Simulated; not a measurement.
# Timings for Au3Br2: PBE, CCSD(T) and more

Au3Br2 has 5 atoms, and is taken here with a charge of +1 and with spin multiplicity 1. A run at the CCSD(T)/def2-SVP level (160 basis functions) needed 3.7 min, on 4 threads of an Arm Neoverse V1, building on an earlier run. Every run below took under five minutes.

Neighbour distances: Au–Au 2.92 to 2.93 Å, Au–Br 2.45 to 2.48 Å. Single points, run with an electronic-structure code. Settings: no search from other starts; core potential; started from an earlier run. Each run used 4 threads of an Arm Neoverse V1.

| Method | Basis | Energy (hartree) | Correlation energy (hartree) | HOMO–LUMO gap (eV) | Wall time | Notes |
| --- | --- | --- | --- | --- | --- | --- |
| LDA | def2-TZVP (216 functions) | −5547.67733 | – | 1.58 | 2.2 s |  |
| PBE-D4 | def2-TZVP (216 functions) | −5554.72859 | – | 1.68 | 5.5 s | also forces |
| r²SCAN-D4 | def2-TZVP (216 functions) | −5555.51261 | – | 2.03 | 9.5 s |  |
| LC-ωPBE | def2-TZVP (216 functions) | −5554.70277 | – | 8.33 | 6.0 s |  |
| PBE0-D4 | def2-TZVP (216 functions) | −5554.76780 | – | 3.74 | 10 s |  |
| r²SCANh-D4 | def2-TZVP (216 functions) | −5555.43846 | – | 2.82 | 13 s |  |
| MP2 | def2-TZVP (216 functions) | −5550.88908 | −1.78617 | – | 8.0 s | 18 frozen orbitals |
| CCSD(T) | def2-SVP (160 functions) | −5549.91065 | −1.46456 | – | 3.7 min | 18 frozen orbitals |

No ratio to PBE-D4/def2-TZVP is drawn for the higher levels, since the runs differ in settings.

The CCSD(T)/def2-SVP run was launched with `dft run in.yaml --threads 4 --pin off --events-out ev --progress --plain --max-ram 4787MiB`.

Each time is the wall time of a single run on a shared host, where other jobs can slow it. The times of the program are those of a development build of December 2026. Results belong to these settings; their convergence is not shown here.
